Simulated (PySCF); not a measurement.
# The cost of calculations on C6H8F2

C6H8F2 (SMILES C=CC=C(C)C(F)F) has 16 atoms, and is taken here as neutral and with spin multiplicity 1. An NMR calculation at the PBE0/pcSseg-1 level (176 basis functions) needed 21 s in PySCF, on 1 thread of an Intel Xeon Platinum 8488C (Sapphire Rapids). Every run below took under a minute.

Neighbour distances: C–F 1.35 to 1.37 Å, C–C 1.33 to 1.51 Å, C–H 1.08 to 1.10 Å. NMR calculations with field gradients, computed with PySCF 2.14.0 (with in-house routines). Settings: pcSseg-1 (176 functions); density fitting. Hardware for each run: 1 thread of an Intel Xeon Platinum 8488C (Sapphire Rapids).

| Method | Mean C shielding (ppm) | Mean H shielding (ppm) | HOMO–LUMO gap (eV) | Wall time | Notes |
| --- | --- | --- | --- | --- | --- |
| OPBE | 79.2 | 26.94 | 3.90 | 35 s | also a triplet excitation |
| PBE0 | 73.6 | 27.01 | 5.76 | 21 s |  |

No ratio is drawn from the two times, since the runs differ in settings.

Each time is the wall time of a single run on a host shared with other jobs, which makes it rough. The results hold for the settings shown, and need not be converged.
